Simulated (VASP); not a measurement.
# Mg8Si4HO: results and run times by method

The system is a slab of composition Mg8Si4HO. A run at the r²SCAN-D3(BJ) level (14 atoms, 2×2×1 k mesh) finished in 12 min in VASP, with 1 MPI rank on an AMD EPYC (Zen 5).

Cell: 14 atoms, edges of 6.391, 6.391 and 15.793 Å, angles of 90°. Single point with forces and stress, run with VASP 6.6.1. Settings: plane waves to 520 eV with PAW (H, Mg, O, Si); a 3×3×1 k mesh; no spin polarisation. PBEsol took 2.2 min with 1 MPI rank on an Intel Xeon 6975P-C (Granite Rapids). Result: no gap, largest force 0.060 eV/Å.

Another structure of this composition: 14 atoms, edges of 6.391, 6.391 and 18.793 Å, angles of 90°. Single point with forces and stress, computed with VASP 6.6.1. Settings: plane waves to 580 eV with PAW (H, Mg, O, Si); a 2×2×1 k mesh; no spin polarisation. r²SCAN-D3(BJ) took 12 min with 1 MPI rank on an AMD EPYC (Zen 5). Result: no gap, largest force 1.580 eV/Å.

The forces show that the atoms are well away from equilibrium. The time of r²SCAN-D3(BJ) includes a first step with PBE, which took 2.9 min.

Each step of the r²SCAN-D3(BJ) run was launched with `mpirun -np 1 vasp_std > vasp.out`.

Times are wall-clock times, each measured once on a shared host, where other jobs can slow it. The 2×2×1 mesh is coarse, and a denser one would cost more. The results hold for the settings shown, and need not be converged.
